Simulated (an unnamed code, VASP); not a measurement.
# Timings for BaAgBi: PBE and r²SCAN

The system is a crystal of composition BaAgBi. A run at the r²SCAN level (6 atoms, 6×6×3 k mesh) needed 12 min in VASP, with 1 MPI rank on an AMD EPYC 7R13 (Zen 3).

Starting cell: 6 atoms, space group P6_3/mmc, edges of 5.804, 5.804 and 7.039 Å, angles of 90°, 90° and 120°, 34.22 Å³ per atom. Relaxation of cell and atoms, computed with the unnamed code. Further output: fields on a grid. Settings: plane waves to 420 eV with PAW; a 9×9×6 k mesh; no spin polarisation; PBE. Result: relaxed volume 34.25 Å³/atom, no gap.

Another cell: 6 atoms, space group P6_3/mmc, edges of 5.798, 5.798 and 6.988 Å, angles of 90°, 90° and 60°, 33.91 Å³ per atom. Single point with forces and stress, computed with VASP 6.6.1. Settings: plane waves to 550 eV with PAW (Ag, Ba_sv, Bi_d); a 6×6×3 k mesh; no spin polarisation. r²SCAN took 12 min with 1 MPI rank on an AMD EPYC 7R13 (Zen 3). Result: no gap, pressure 0.3 GPa.

The time of r²SCAN includes a first step with PBE, which took 2.6 min. A busy host probably lengthened the run of r²SCAN.

Each step of the r²SCAN run was launched with `mpirun -np 1 vasp_std > vasp.out`.

Times are wall-clock times, each measured once on a host shared with other jobs, which makes it rough. Results belong to these settings; their convergence is not shown here.
